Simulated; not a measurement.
# AlPO2 at 3 levels of theory: results, times and hardware

AlPO2 (SMILES O=P[O][Al]) has 4 atoms, and is taken here as neutral and with spin multiplicity 1. A run at the CCSD(T)/def2-TZVPP level (146 basis functions) took 8.1 s, on 2 threads of an Intel Xeon 6975P-C (Granite Rapids). Every run below took under ten seconds.

Neighbour distances: P–O 1.47 to 1.59 Å, Al–O 1.75 Å. Single points, run with an electronic-structure code. Each one ran with 2 threads of an Intel Xeon 6975P-C (Granite Rapids).

| Method | Basis | Energy (hartree) | Correlation energy (hartree) | HOMO–LUMO gap (eV) | Dipole (D) | Wall time | Notes |
| --- | --- | --- | --- | --- | --- | --- | --- |
| PBE0 | def2-TZVPD (166 functions) | −734.00324 | – | 4.94 | 3.06 | 2.1 s | also forces |
| CCSD(T) | def2-TZVPP (146 functions) | −733.26302 | −0.69671 | – | – | 8.1 s | 12 frozen orbitals |

No ratio is drawn from the two times, since the runs differ in settings.

Another geometry was used too. Neighbour distances: P–O 1.45 to 1.64 Å, Al–O 1.68 Å. Single point, computed with an electronic-structure code. Settings: def2-SVP (64 functions); no search from other starts. r²SCAN-D4 took 0.46 s on 2 threads of an Intel Xeon 6975P-C (Granite Rapids). Result: energy −733.86560 hartree, HOMO–LUMO gap 3.11 eV.

The CCSD(T)/def2-TZVPP run was launched with `dft run input.yaml --threads 2 --pin off --max-ram 4350MiB --events-out events.jsonl --progress --plain --runs-dir runs`.

Times are wall-clock times, each measured once on a host shared with other jobs, which makes it rough. The times of the program are those of a development build of December 2026. Unless noted, its times include a search for a lower state from other starts. The results hold for the settings shown, and need not be converged.
